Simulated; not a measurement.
# Timings for W23InS48: PBE, HSE06 and more

The system is a supercell of composition W23InS48 with a charge of +1 per cell. A run at the HSE06 level (72 atoms, 1×1×1 shifted k mesh) finished in 81 s, on one NVIDIA H100 GPU and 4 threads of an AMD EPYC 7R13 (Zen 3), building on an earlier run.

Cell: 72 atoms, edges of 10.833, 10.833 and 12.165 Å, angles of 90°, 90° and 120°, 17.17 Å³ per atom. Single points with forces, run with an electronic-structure code. Settings: spin-polarised; total moment held. Hardware for each run: one NVIDIA H100 GPU and 4 threads of an AMD EPYC 7R13 (Zen 3).

| Method | Basis | k mesh | Gap (eV) | Largest force (eV/Å) | Net moment (μB) | Wall time | Notes |
| --- | --- | --- | --- | --- | --- | --- | --- |
| PBE | PAW (an earlier set), 420 eV | 2×2×2 shifted | 0.07 | 0.175 | 2.00 | 31 s | started from an earlier run; also populations, field gradients and analysis of states |
| r²SCAN | PAW (an earlier set), 500 eV | 2×2×2 shifted | 0.23 | 0.345 | 2.00 | 29 s |  |
| HSE06 | PAW (an earlier set), 420 eV | 1×1×1 shifted | – | 0.539 | – | 81 s | started from an earlier run; also populations, field gradients and analysis of states |

No ratio to PBE is drawn for r²SCAN or HSE06, since the runs differ in settings. At one k point in this cell, the results of HSE06 may be off.

Times are wall-clock times, each measured once on a host shared with other jobs, which makes it rough. Other jobs may have used the GPU too. The times of the program are those of a development build of December 2026. With spin, its times can include a search for a lower state. Gaps lie between the cell's highest filled and lowest empty level on the k mesh. Results belong to these settings; their convergence is not shown here.
